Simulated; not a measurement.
# The cost of calculations on CH9AlSi3

CH9AlSi3 (SMILES [SiH3]C[SiH]1[AlH][SiH2]1) has 14 atoms, and is taken here as neutral and with spin multiplicity 1. A run at the CCSD(T)/def2-TZVPP level (325 basis functions) took 8.6 min, on 4 threads of an Intel Xeon Platinum 8488C (Sapphire Rapids). Every run below took under ten minutes.

Neighbour distances include: Si–Si 2.33 Å, Al–Si 2.40 to 2.42 Å, Si–C 1.87 to 1.88 Å, Si–H 1.49 to 1.50 Å. Single points, run with an electronic-structure code. Hardware for each run: 4 threads of an Intel Xeon Platinum 8488C (Sapphire Rapids).

| Method | Basis | Energy (hartree) | Correlation energy (hartree) | HOMO–LUMO gap (eV) | Dipole (D) | Wall time | Notes |
| --- | --- | --- | --- | --- | --- | --- | --- |
| PBE-D4 | def2-TZVPP (325 functions) | −1153.78884 | – | 2.30 | 1.42 | 3.5 s | also forces |
| r²SCAN-D4 | def2-TZVPP (325 functions) | −1154.29794 | – | 2.66 | 1.46 | 5.5 s | also forces |
| B3LYP-D4 | def2-TZVPP (325 functions) | −1154.53892 | – | 3.63 | 1.45 | 7.5 s | also forces |
| PBE0-D4 | def2-TZVPP (325 functions) | −1153.90782 | – | 3.94 | – | 4.6 s |  |
| ωB97X-V | def2-TZVPP (325 functions) | −1154.23767 | – | 7.94 | – | 10 s |  |
| B2PLYP | def2-TZVPP (325 functions) | −1153.89557 | – | – | – | 7.5 s | 21 frozen orbitals |
| MP2 | def2-QZVPP (607 functions) | −1152.52158 | −0.66888 | – | – | 31 s | 21 frozen orbitals |
| CCSD(T) | def2-TZVPP (325 functions) | −1152.55184 | −0.73379 | – | – | 8.6 min | 21 frozen orbitals |

At the same numerical settings on the same kind of machine, r²SCAN-D4/def2-TZVPP took about 1.6 times as long as PBE-D4/def2-TZVPP, and B3LYP-D4/def2-TZVPP about 2.2 times. No ratio to PBE-D4/def2-TZVPP is drawn for the other higher levels, since the runs differ in settings.

The CCSD(T)/def2-TZVPP run was launched with `dft run in.yaml --threads 4 --pin off --events-out ev --progress --plain --max-ram 10444MiB`.

Each time is the wall time of a single run on a shared host, where other jobs can slow it. The program was a development build of December 2026, and later builds may differ in speed. Unless noted, its times include a search for a lower state from other starts. The results hold for the settings shown, and need not be converged.
